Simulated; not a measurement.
How long does r²SCAN take for Sn2Si2H3F?

Sn2Si2H3F has 8 atoms, and is taken here as neutral and with spin multiplicity 1. A run at the r²SCAN-D4/def2-SVP level (117 basis functions) took 4.2 s, on 2 threads of an Intel Xeon Platinum 8259CL (Cascade Lake). Every run below took under ten seconds.

Neighbour distances: Sn–Si 2.67 to 2.70 Å, Sn–F 2.09 Å, Si–Si 2.63 Å, Sn–H 1.81 Å. No bond of normal length joins Sn2Si2HF, H and H, which come within 0.78 Å. Single points, computed with an electronic-structure code. Each one ran with 2 threads of an Intel Xeon Platinum 8259CL (Cascade Lake).

Method     Basis                     Energy (hartree)  HOMO–LUMO gap (eV)  Wall time  Notes
r²SCAN-D4  def2-SVP (117 functions)  −1108.97044       0.95                4.2 s      no search from other starts; core potential
HF         STO-3G (80 functions)     −12597.36772      –                   3.6 s

No cost ratio is given, since the runs differ in settings.

The r²SCAN-D4/def2-SVP run was launched with:
    dft run input.yaml --threads 2 --pin off --max-ram 4350MiB --events-out events.jsonl --progress --plain --runs-dir runs

Times are wall-clock times, each measured once on a shared host, where other jobs can slow it. The program was a development build of December 2026, and later builds may differ in speed. Unless noted, its times include a search for a lower state from other starts. The results hold for the settings shown, and need not be converged.
